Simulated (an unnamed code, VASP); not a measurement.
# What PBE and r²SCAN cost for V2CoO4

The system is a crystal of composition V2CoO4. A run at the r²SCAN level (14 atoms, 7×7×7 k mesh) took 26 min in VASP, with 1 MPI rank on an Intel Xeon (Emerald Rapids).

Starting cell: 14 atoms, space group Fd-3m, edges of 5.945 Å, angles of 60°, 10.61 Å³ per atom. Relaxation of the atoms, run with the unnamed code. Further output: populations. Settings: plane waves to 420 eV with PAW; a 4×4×4 k mesh; spin-polarised; started from an earlier run; PBE+U (U = 3.3 eV on Co, 3.25 eV on V). Result: gap 1.51 eV, net moment 14.00 μB.

Another cell: 14 atoms, space group Fd-3m, edges of 5.842 Å, angles of 60°, 10.07 Å³ per atom. Single point with forces and stress, computed with VASP 6.6.1. Settings: plane waves to 660 eV with PAW (Co, O, V_sv); a 7×7×7 k mesh; no spin polarisation. r²SCAN took 26 min with 1 MPI rank on an Intel Xeon (Emerald Rapids). Result: no gap, pressure −3.0 GPa, largest force 1.237 eV/Å.

The forces show that the atoms are well away from equilibrium. The time of r²SCAN includes a first step with PBE, which took 6.0 min.

Each step of the r²SCAN run was launched with `mpirun -np 1 vasp_std > vasp.out`.

Each time is the wall time of a single run on a shared host, where other jobs can slow it. Gaps are read on the k mesh, which can miss the band edges. The results hold for the settings shown, and need not be converged.
